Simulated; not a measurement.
YI3 at 3 levels of theory: results, times and hardware

The system is a crystal of composition YI3. A run at the HSE06 level (4 atoms, 4×4×4 k mesh) took 71 s, on 2 threads of an Arm Neoverse V2. Every run below took under five minutes.

Cell: 4 atoms, space group Pm-3m, edges of 6.035 Å, angles of 90°, 54.96 Å³ per atom. Single points with forces and stress, run with an electronic-structure code. Settings: no spin polarisation. Each run used 2 threads of an Arm Neoverse V2.

Method  Basis        k mesh  Gap (eV)  Pressure (GPa)  Wall time  Notes
PBE     PAW, 420 eV  6×6×6   2.09      0.0             4.2 s
r²SCAN  PAW, 500 eV  6×6×6   2.48      −0.1            12 s       also populations and fields on a grid
HSE06   PAW, 420 eV  4×4×4   3.02      −0.3            71 s       also populations and fields on a grid

No ratio to PBE is drawn for r²SCAN or HSE06, since the runs differ in settings.

The HSE06 run was launched with:
    dft run input.yaml --threads 2 --pin off --max-ram 2662MiB --backend cpu --events-out ev --progress --plain --runs-dir out

Times are wall-clock times, each measured once on a shared host, where other jobs can slow it. The times of the program are those of a development build of December 2026. Gaps are read on the k mesh, which can miss the band edges. The results hold for the settings shown, and need not be converged.
